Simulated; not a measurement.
# How long does r²SCAN take for CH5AgFNSi?

CH5AgFNSi (SMILES F[SiH2]N[CH2][Ag]) has 10 atoms, and is taken here as neutral and with spin multiplicity 1. A run at the r²SCAN-D4/def2-SVP level (116 basis functions) finished in 2.3 s, on 2 threads of an Arm Neoverse V2. Every run below took under ten seconds.

Neighbour distances include: Ag–C 2.18 Å, Si–F 1.61 Å, Si–N 1.70 Å, C–N 1.46 Å. Single points, computed with an electronic-structure code. Hardware for each run: 2 threads of an Arm Neoverse V2.

| Method | Basis | Energy (hartree) | Wall time | Notes |
| --- | --- | --- | --- | --- |
| r²SCAN-D4 | def2-SVP (116 functions) | −631.88321 | 2.3 s | no search from other starts; core potential |
| HF | STO-3G (56 functions) | −5624.20276 | 1.1 s |  |

No cost ratio is given, since the runs differ in settings.

The r²SCAN-D4/def2-SVP run was launched with `dft run input.yaml --threads 2 --pin off --max-ram 4350MiB --events-out events.jsonl --progress --plain --runs-dir runs`.

Times are wall-clock times, each measured once on a host shared with other jobs, which makes it rough. The times of the program are those of a development build of December 2026. Unless noted, its times include a search for a lower state from other starts. Results belong to these settings; their convergence is not shown here.
